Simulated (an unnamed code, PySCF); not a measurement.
What r²SCAN cost for C4H3BrN2

C4H3BrN2 (SMILES Brc1ccnnc1) has 10 atoms, and is taken here as neutral and with spin multiplicity 1.

Neighbour distances include: C–Br 1.91 Å, N–N 1.30 Å, C–N 1.31 to 1.32 Å, C–C 1.38 to 1.40 Å. Single points, computed with the unnamed code. Each run used 4 threads of an Arm Neoverse V1.

Method     Basis                     Energy (hartree)  Wall time  Notes
r²SCAN-D4  def2-SVP (131 functions)  −2837.17730       2.0 s      no search from other starts
HF         STO-3G (51 functions)     −2803.44661       0.22 s

No cost ratio is given, since the runs differ in settings.

Another geometry was used too. Neighbour distances include: C–Br 1.94 Å, N–N 1.26 Å, C–N 1.31 to 1.33 Å, C–C 1.37 to 1.39 Å. The geometry need not be a minimum. NMR calculation, run with PySCF 2.14.0 (with in-house routines). Settings: pcSseg-1 (158 functions); density fitting; PBE0. Result: mean C shielding 38.7 ppm, mean H shielding 22.91 ppm, HOMO–LUMO gap 5.12 eV.

The r²SCAN-D4/def2-SVP run was launched with:
    dft run input.yaml --threads 4 --pin off --max-ram 7830MiB --events-out events.jsonl --progress --plain --runs-dir runs

Times are wall-clock times, each measured once on a host shared with other jobs, which makes it rough. The times of the unnamed code are those of a development build of December 2026. Unless noted, its times include a search for a lower state from other starts. Results belong to these settings; their convergence is not shown here.
